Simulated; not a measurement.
# Si35H36 at 2 levels of theory: results, times and hardware

Si35H36 has 71 atoms, and is taken here as neutral and with spin multiplicity 3, which need not be its ground state. A run at the PBE0-D4/def2-TZVP level (1511 basis functions) needed 2.8 min, on one NVIDIA H100 GPU and 11 threads of an AMD EPYC 7R13 (Zen 3). Every run below took under five minutes.

Neighbour distances: Si–Si 2.35 Å, Si–H 1.50 Å. Single points, computed with an electronic-structure code. Settings: def2-TZVP (1511 functions); unrestricted; no search from other starts; density fitting. Each one ran with one NVIDIA H100 GPU and 11 threads of an AMD EPYC 7R13 (Zen 3).

| Method | Energy (hartree) | Wall time | Notes |
| --- | --- | --- | --- |
| PBE-D4 | −10149.71439 | 78 s | started from an earlier run |
| PBE0-D4 | −10150.67553 | 2.8 min |  |

No cost ratio is given, since the runs differ in settings.

The PBE0-D4 run was launched with `dft run in.yaml --threads 11 --pin off --events-out ev --progress --plain --max-ram 174080MiB --backend cuda --devices 0, --max-vram 75GiB`.

Each time is the wall time of a single run on a shared host, where other jobs can slow it. The program was a development build of December 2026, and later builds may differ in speed. The results hold for the settings shown, and need not be converged.
